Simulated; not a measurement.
# C2HOSe at 4 levels of theory: results, times and hardware

C2HOSe (SMILES [O-]C#C[SeH]) has 5 atoms, and is taken here with a charge of −1 and with spin multiplicity 1. A run at the CCSD(T)/def2-SVPD level (112 basis functions) took 22 s, on 2 threads of an Intel Xeon at 2.5 GHz (Skylake/Cascade Lake). Every run below took under a minute.

Neighbour distances: C–Se 1.87 Å, C–O 1.22 Å, C–C 1.27 Å, Se–H 1.49 Å. Single points, run with an electronic-structure code. Each one ran with 2 threads of an Intel Xeon at 2.5 GHz (Skylake/Cascade Lake).

| Method | Basis | Energy (hartree) | Correlation energy (hartree) | HOMO–LUMO gap (eV) | Wall time | Notes |
| --- | --- | --- | --- | --- | --- | --- |
| PBE0 | def2-TZVPD (180 functions) | −2553.17752 | – | 3.28 | 7.8 s | also forces |
| MP2 | def2-TZVPPD (188 functions) | −2551.86273 | −0.82693 | – | 9.6 s | 12 frozen orbitals |
| CCSD(T) | def2-SVPD (112 functions) | −2551.31158 | −0.74386 | – | 22 s | 12 frozen orbitals |

No ratio to PBE0/def2-TZVPD is drawn for MP2/def2-TZVPPD or CCSD(T)/def2-SVPD, since the runs differ in settings.

Another geometry was used too. Neighbour distances: C–Se 1.86 Å, C–O 1.21 Å, C–C 1.25 Å, Se–H 1.48 Å. Single point, run with an electronic-structure code. Settings: def2-SVPD (112 functions); no search from other starts. r²SCAN-D4 took 3.0 s on 2 threads of an Intel Xeon at 2.5 GHz (Skylake/Cascade Lake). Result: energy −2553.08620 hartree, HOMO–LUMO gap 2.82 eV.

The highest filled level lies above zero in at least one run, where the extra charge is then held only by the finite basis.

The CCSD(T)/def2-SVPD run was launched with `dft run input.yaml --threads 2 --pin off --max-ram 4350MiB --events-out events.jsonl --progress --plain --runs-dir runs`.

Each time is the wall time of a single run on a shared host, where other jobs can slow it. The times of the program are those of a development build of December 2026. Unless noted, its times include a search for a lower state from other starts. The results hold for the settings shown, and need not be converged.
